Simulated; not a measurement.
# Timings for CH4AlBSi: HF and r²SCAN

CH4AlBSi has 8 atoms, and is taken here as neutral and with spin multiplicity 1. A run at the r²SCAN-D4/def2-SVP level (84 basis functions) needed 1.5 s, on 2 threads of an Arm Neoverse V1. Every run below took under ten seconds.

Neighbour distances include: Al–Si 2.44 Å, Al–C 1.95 Å, B–Si 1.97 Å, B–C 1.48 Å. Single points, computed with an electronic-structure code. Hardware for each run: 2 threads of an Arm Neoverse V1.

| Method | Basis | Energy (hartree) | Wall time | Notes |
| --- | --- | --- | --- | --- |
| r²SCAN-D4 | def2-SVP (84 functions) | −596.87914 | 1.5 s | no search from other starts |
| HF | STO-3G (32 functions) | −588.56997 | 0.12 s |  |

No ratio is drawn from the two times, since the runs differ in settings.

The r²SCAN-D4/def2-SVP run was launched with `dft run input.yaml --threads 2 --pin off --max-ram 4350MiB --events-out events.jsonl --progress --plain --runs-dir runs`.

Each time is the wall time of a single run on a host shared with other jobs, which makes it rough. The program was a development build of December 2026, and later builds may differ in speed. Unless noted, its times include a search for a lower state from other starts. The results hold for the settings shown, and need not be converged.
